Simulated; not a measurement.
# The cost of calculations on C2H8GeSi2

C2H8GeSi2 (SMILES C#C[SiH2][GeH2][SiH3]) has 13 atoms, and is taken here as neutral and with spin multiplicity 1. A run at the CCSD(T)/def2-SVP level (136 basis functions) took 45 s, on 2 threads of an Intel Xeon at 2.5 GHz (Skylake/Cascade Lake). Every run below took under a minute.

Neighbour distances include: Ge–Si 2.40 Å, Si–C 1.83 Å, C–C 1.22 Å, Ge–H 1.55 Å. Single points, run with an electronic-structure code. Each one ran with 2 threads of an Intel Xeon at 2.5 GHz (Skylake/Cascade Lake).

| Method | Basis | Energy (hartree) | Correlation energy (hartree) | Wall time | Notes |
| --- | --- | --- | --- | --- | --- |
| MP2 | def2-TZVPP (306 functions) | −2734.43682 | −0.81357 | 31 s | 21 frozen orbitals |
| CCSD(T) | def2-SVP (136 functions) | −2733.83474 | −0.77001 | 45 s | 21 frozen orbitals |

No cost ratio is given, since the runs differ in settings.

Another geometry was used too. Neighbour distances include: Ge–Si 2.34 to 2.35 Å, Si–C 1.85 Å, C–C 1.20 Å, Ge–H 1.52 Å. Single point, run with an electronic-structure code. Settings: def2-SVP (136 functions); no search from other starts. r²SCAN-D4 took 5.7 s on 2 threads of an Intel Xeon at 2.5 GHz (Skylake/Cascade Lake). Result: energy −2736.33021 hartree, HOMO–LUMO gap 5.92 eV.

The CCSD(T)/def2-SVP run was launched with `dft run input.yaml --threads 2 --pin off --max-ram 5220MiB --events-out events.jsonl --progress --plain --runs-dir runs`.

Times are wall-clock times, each measured once on a host shared with other jobs, which makes it rough. The times of the program are those of a development build of December 2026. Unless noted, its times include a search for a lower state from other starts. Results belong to these settings; their convergence is not shown here.
